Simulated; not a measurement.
How long does CCSD(T) take for CH7N3Si?

CH7N3Si (SMILES NC=N[SiH2]N) has 12 atoms, and is taken here as neutral and with spin multiplicity 1. A run at the CCSD(T)/def2-TZVPP level (264 basis functions) finished in 3.0 min, on 4 threads of an Arm Neoverse V1.

Neighbour distances include: Si–N 1.72 Å, C–N 1.27 to 1.35 Å, Si–H 1.48 to 1.50 Å, N–H 1.00 to 1.01 Å. Single points, run with an electronic-structure code. Each run used 4 threads of an Arm Neoverse V1.

Method     Basis                       Energy (hartree)  Correlation energy (hartree)  HOMO–LUMO gap (eV)  Dipole (D)  Wall time  Notes
PBE-D4     def2-TZVPP (264 functions)  −495.81871        –                             4.87                3.33        2.5 s      also forces
r²SCAN-D4  def2-TZVPP (264 functions)  −496.07397        –                             5.39                3.41        4.6 s      also forces
PBE0-D4    def2-TZVPP (264 functions)  −495.85784        –                             7.27                –           3.0 s
ωB97M-V    def2-TZVPP (264 functions)  −496.10979        –                             11.47               3.38        11 s       also forces
ωB97X-V    def2-TZVPP (264 functions)  −496.10164        –                             11.85               –           8.0 s
B2PLYP     def2-TZVPP (264 functions)  −495.92956        –                             –                   –           6.0 s      9 frozen orbitals
MP2        def2-QZVPP (508 functions)  −495.36989        −0.97348                      –                   –           23 s       9 frozen orbitals
CCSD(T)    def2-TZVPP (264 functions)  −495.36038        −0.98348                      –                   –           3.0 min    9 frozen orbitals

On like hardware and at like settings, r²SCAN-D4/def2-TZVPP took about 1.8 times as long as PBE-D4/def2-TZVPP, and ωB97M-V/def2-TZVPP about 4.4 times. No ratio to PBE-D4/def2-TZVPP is drawn for the other higher levels, since the runs differ in settings.

The CCSD(T)/def2-TZVPP run was launched with:
    dft run in.yaml --threads 4 --pin off --events-out ev --progress --plain --max-ram 10444MiB

Each time is the wall time of a single run on a host shared with other jobs, which makes it rough. The times of the program are those of a development build of December 2026. Unless noted, its times include a search for a lower state from other starts. Results belong to these settings; their convergence is not shown here.
